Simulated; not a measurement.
# How long does PBE0 take for In16HO23?

The system is a supercell of composition In16HO23 with a charge of −1 per cell. A run at the PBE0 level (40 atoms, 1×1×1 shifted k mesh) took 90 s, on 8 threads of an Intel Xeon 6975P-C (Granite Rapids), building on an earlier run. Every run below took under five minutes.

Cell: 40 atoms, edges of 8.910 Å, angles of 109.5°, 13.61 Å³ per atom. Single points with forces, computed with an electronic-structure code. Settings: plane waves to 420 eV with PAW (an earlier set); a 1×1×1 shifted k mesh; no spin polarisation. Each run used 8 threads of an Intel Xeon 6975P-C (Granite Rapids).

| Method | Gap (eV) | Largest force (eV/Å) | Wall time | Notes |
| --- | --- | --- | --- | --- |
| PBE | 0.03 | 0.686 | 3.8 s |  |
| PBE0 | 1.06 | 0.877 | 90 s | started from an earlier run |

No ratio is drawn from the two times, since the runs differ in settings. The gap is 1.03 eV wider with PBE0 than with PBE. At one k point in this cell, the results of PBE0 may be off. The forces show that the atoms are well away from equilibrium.

The PBE0 run was launched with `dft run input.yaml --threads 8 --pin off --max-ram 19783MiB --backend cpu --events-out ev --progress --plain --runs-dir out`.

Each time is the wall time of a single run on a shared host, where other jobs can slow it. The program was a development build of December 2026, and later builds may differ in speed. Gaps lie between the cell's highest filled and lowest empty level on the k mesh. The 1×1×1 mesh is coarse, and a denser one would cost more. The results hold for the settings shown, and need not be converged.
